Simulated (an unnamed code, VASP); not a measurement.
YCo2Ge2: results and run times by method

The system is a crystal of composition YCo2Ge2.

Starting cell: 5 atoms, space group I4/mmm, edges of 5.743 Å, angles of 140°, 140° and 57.9°, 15.53 Å³ per atom. Relaxations of cell and atoms, computed with the unnamed code. Settings: no spin polarisation.

Method        Basis        k mesh    Relaxed volume (Å³/atom)  Gap (eV)  Wall time  Hardware
PBE           PAW, 420 eV  14×14×14  15.87                     none      3.6 min    1 thread, Arm Neoverse V2
PBEsol        PAW, 420 eV  18×18×18  15.25                     none      3.9 min    2 threads, Arm Neoverse V2
r²SCAN+rVV10  PAW, 500 eV  12×12×12  15.37                     none      3.6 min    2 threads, Arm Neoverse V2

No ratio to PBE is drawn for r²SCAN+rVV10, since the runs differ in hardware and settings.

Another cell: 5 atoms, space group I4/mmm, edges of 4.117, 4.117 and 5.608 Å, angles of 68.5°, 68.5° and 90°, 16.25 Å³ per atom. Single point with forces, stress and fields on a grid, run with VASP 6.6.1. Settings: plane waves to 520 eV with PAW (Co, Ge_d, Y_sv); a 3×3×3 k mesh; no spin polarisation. PBE0 result: no gap, pressure −7.9 GPa, largest force 0.996 eV/Å.

The forces show that the atoms are well away from equilibrium.

Each step of the PBE0 run was launched with:
    mpirun -np 1 vasp_std > vasp.out

Times are wall-clock times, each measured once on a shared host, where other jobs can slow it. The times of the unnamed code are those of a development build of December 2026. The 3×3×3 mesh is coarse, and a denser one would cost more. The results hold for the settings shown, and need not be converged.
